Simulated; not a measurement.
# Timings for C2H4NO: PBE, CCSD(T) and more

C2H4NO has 8 atoms, and is taken here with a charge of −1 and with spin multiplicity 1. A run at the CCSD(T)/def2-TZVPPD level (219 basis functions) took 64 s, on 4 threads of an Arm Neoverse V1. Every run below took under five minutes.

Neighbour distances include: C–O 1.49 Å, C–N 1.22 Å, C–C 1.52 Å, O–H 0.97 Å. Single points, run with an electronic-structure code. Each run used 4 threads of an Arm Neoverse V1.

| Method | Basis | Energy (hartree) | Correlation energy (hartree) | Wall time | Notes |
| --- | --- | --- | --- | --- | --- |
| PBE-D4 | def2-TZVPPD (219 functions) | −208.42924 | – | 1.4 s |  |
| revPBE-D4 | def2-TZVPPD (219 functions) | −208.62714 | – | 1.4 s |  |
| B97M-V | def2-TZVPPD (219 functions) | −208.63256 | – | 5.5 s |  |
| r²SCAN-D4 | def2-TZVPPD (219 functions) | −208.55084 | – | 2.7 s |  |
| HF | STO-3G (24 functions) | −204.48634 | – | 0.10 s |  |
| B3LYP-D4 | def2-TZVPPD (219 functions) | −208.68076 | – | 2.0 s |  |
| HSE06-D4 | def2-TZVPPD (219 functions) | −208.41587 | – | 2.0 s |  |
| ωB97M-V | def2-TZVPPD (219 functions) | −208.58769 | – | 5.5 s |  |
| B2PLYP | def2-TZVPPD (219 functions) | −208.50677 | – | 3.5 s | 4 frozen orbitals |
| MP2 | def2-QZVPPD (387 functions) | −208.27325 | −0.85519 | 14 s | 4 frozen orbitals |
| CCSD(T) | def2-TZVPPD (219 functions) | −208.26288 | −0.85384 | 64 s | 4 frozen orbitals |

At the same numerical settings on the same kind of machine, ωB97M-V/def2-TZVPPD took about 3.9 times as long as PBE-D4/def2-TZVPPD, B2PLYP/def2-TZVPPD about 2.5 times and CCSD(T)/def2-TZVPPD about 45 times. No ratio to PBE-D4/def2-TZVPPD is drawn for MP2/def2-QZVPPD, since the runs differ in settings.

The CCSD(T)/def2-TZVPPD run was launched with `dft run in.yaml --threads 4 --pin off --events-out ev --progress --plain --max-ram 9574MiB`.

Each time is the wall time of a single run on a shared host, where other jobs can slow it. The times of the program are those of a development build of December 2026. Unless noted, its times include a search for a lower state from other starts. Results belong to these settings; their convergence is not shown here.
